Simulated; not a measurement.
# Timings for BeSi17N24: PBEsol and HSE06

The system is a supercell of composition BeSi17N24 with a charge of −1 per cell. A run at the HSE06 level (42 atoms, 1×1×1 shifted k mesh) finished in 14 s, on one NVIDIA GB300 GPU and 8 threads of an Arm Neoverse V2.

Cell: 42 atoms, edges of 7.625, 7.625 and 8.731 Å, angles of 90°, 90° and 120°, 10.47 Å³ per atom. Single point with forces, populations and analysis of states, computed with an electronic-structure code. Settings: plane waves to 420 eV with PAW; a 1×1×1 shifted k mesh; spin-polarised; symmetry off. HSE06 took 14 s on one NVIDIA GB300 GPU and 8 threads of an Arm Neoverse V2. Result: gap 1.20 eV, largest force 1.328 eV/Å, net moment 1.00 μB.

The forces show that the atoms are well away from equilibrium.

Starting cell: 42 atoms, edges of 7.625, 7.625 and 8.731 Å, angles of 90°, 90° and 120°, 10.47 Å³ per atom. Its atoms' positions may differ from those above. Relaxation of the atoms, computed with an electronic-structure code. Further output: populations. Settings: plane waves to 420 eV with PAW; a 1×1×1 shifted k mesh; spin-polarised; symmetry off. PBEsol took 8.7 s on one NVIDIA GB300 GPU and 8 threads of an Arm Neoverse V2. Result: gap 0.07 eV, net moment 1.00 μB.

The HSE06 run was launched with `dft run in.yaml --threads 8 --pin off --max-ram 76000MiB --runs-dir r --events-out ev --progress --plain --backend cuda --devices 0,`.

Times are wall-clock times, each measured once on a shared host, where other jobs can slow it. Other jobs may have used the GPU too. The times of the program are those of a development build of December 2026. With spin, its times can include a search for a lower state. Gaps lie between the cell's highest filled and lowest empty level on the k mesh. The 1×1×1 mesh is coarse, and a denser one would cost more. The results hold for the settings shown, and need not be converged.
